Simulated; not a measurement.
# Timings for C2H6CaSn: HF and r²SCAN

C2H6CaSn has 10 atoms, and is taken here as neutral and with spin multiplicity 1. A run at the r²SCAN-D4/def2-SVP level (108 basis functions) needed 2.9 s, on 2 threads of an Arm Neoverse V1. Every run below took under ten seconds.

Neighbour distances include: Ca–Sn 2.95 Å, Sn–C 2.08 to 2.29 Å, Ca–C 2.44 to 2.98 Å, Ca–H 1.75 Å. Single points, run with an electronic-structure code. Each one ran with 2 threads of an Arm Neoverse V1.

| Method | Basis | Energy (hartree) | Wall time | Notes |
| --- | --- | --- | --- | --- |
| r²SCAN-D4 | def2-SVP (108 functions) | −971.48156 | 2.9 s | no search from other starts; core potential |
| HF | STO-3G (56 functions) | −6711.41996 | 0.54 s |  |

No cost ratio is given, since the runs differ in settings.

The r²SCAN-D4/def2-SVP run was launched with `dft run input.yaml --threads 2 --pin off --max-ram 4350MiB --events-out events.jsonl --progress --plain --runs-dir runs`.

Each time is the wall time of a single run on a host shared with other jobs, which makes it rough. The times of the program are those of a development build of December 2026. Unless noted, its times include a search for a lower state from other starts. Results belong to these settings; their convergence is not shown here.
